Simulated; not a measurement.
Tl4Cl3 at 8 levels of theory: results, times and hardware

Tl4Cl3 has 7 atoms, and is taken here with a charge of +1 and with spin multiplicity 1. A run at the CCSD(T)/def2-SVP level (158 basis functions) took 66 s, on 4 threads of an Intel Xeon at 2.7 GHz, building on an earlier run. Every run below took under five minutes.

Neighbour distances: Tl–Cl 2.88 to 2.97 Å. Single points, computed with an electronic-structure code. Settings: no search from other starts; core potential; started from an earlier run. Each run used 4 threads of an Intel Xeon at 2.7 GHz.

Method     Basis                      Energy (hartree)  Correlation energy (hartree)  HOMO–LUMO gap (eV)  Wall time  Notes
PBE-D4     def2-TZVP (311 functions)  −2070.47546       –                             4.07                8.5 s      also forces
r²SCAN-D4  def2-TZVP (311 functions)  −2071.10496       –                             4.59                14 s
B3LYP-D4   def2-TZVP (311 functions)  −2071.20689       –                             5.34                15 s
BHLYP-D4   def2-TZVP (311 functions)  −2070.41673       –                             7.35                20 s
PBE0-D4    def2-TZVP (311 functions)  −2070.42490       –                             5.81                18 s
B2PLYP     def2-TZVP (311 functions)  −2069.58374       –                             –                   25 s       31 frozen orbitals
MP2        def2-TZVP (311 functions)  −2066.79653       −2.03857                      –                   19 s       31 frozen orbitals
CCSD(T)    def2-SVP (158 functions)   −2065.05433       −0.75433                      –                   66 s       31 frozen orbitals

No ratio to PBE-D4/def2-TZVP is drawn for the higher levels, since the runs differ in settings.

The CCSD(T)/def2-SVP run was launched with:
    dft run in.yaml --threads 4 --pin off --events-out ev --progress --plain --max-ram 4787MiB

Each time is the wall time of a single run on a shared host, where other jobs can slow it. The program was a development build of December 2026, and later builds may differ in speed. Results belong to these settings; their convergence is not shown here.
